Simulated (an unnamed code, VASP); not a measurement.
# BiSBr: PBEsol and r²SCAN

The system is a crystal of composition BiSBr. A relaxation of cell and atoms at the r²SCAN+rVV10 level (6 atoms, 6×4×4 k mesh) needed 4.7 h in VASP, with 1 MPI rank on an Intel Xeon.

Starting cell: 6 atoms, space group Pmmn, edges of 3.825, 5.776 and 8.448 Å, angles of 90°, 31.11 Å³ per atom. Relaxation of cell and atoms, computed with VASP 6.6.1. Settings: plane waves to 550 eV with PAW (Bi_d, Br, S); a 6×4×4 k mesh; no spin polarisation. r²SCAN+rVV10 took 4.7 h with 1 MPI rank on an Intel Xeon. Result: relaxed volume 31.04 Å³/atom, gap 1.42 eV.

The time of r²SCAN+rVV10 includes a first relaxation with PBE, which took 1.8 h.

Starting cell: 6 atoms, space group P1, edges of 3.829, 5.800 and 8.494 Å, angles of 90.5°, 90.5° and 89.5°, 31.44 Å³ per atom. Relaxation of cell and atoms, run with the unnamed code. Further output: fields on a grid. Settings: plane waves to 420 eV with PAW; a 4×4×2 k mesh; no spin polarisation; PBEsol. Result: relaxed volume 31.08 Å³/atom, gap 1.05 eV.

Each step of the r²SCAN+rVV10 run was launched with `mpirun -np 1 vasp_std > vasp.out`.

Each time is the wall time of a single run on a shared host, where other jobs can slow it. Gaps are read on the k mesh, which can miss the band edges. Results belong to these settings; their convergence is not shown here.
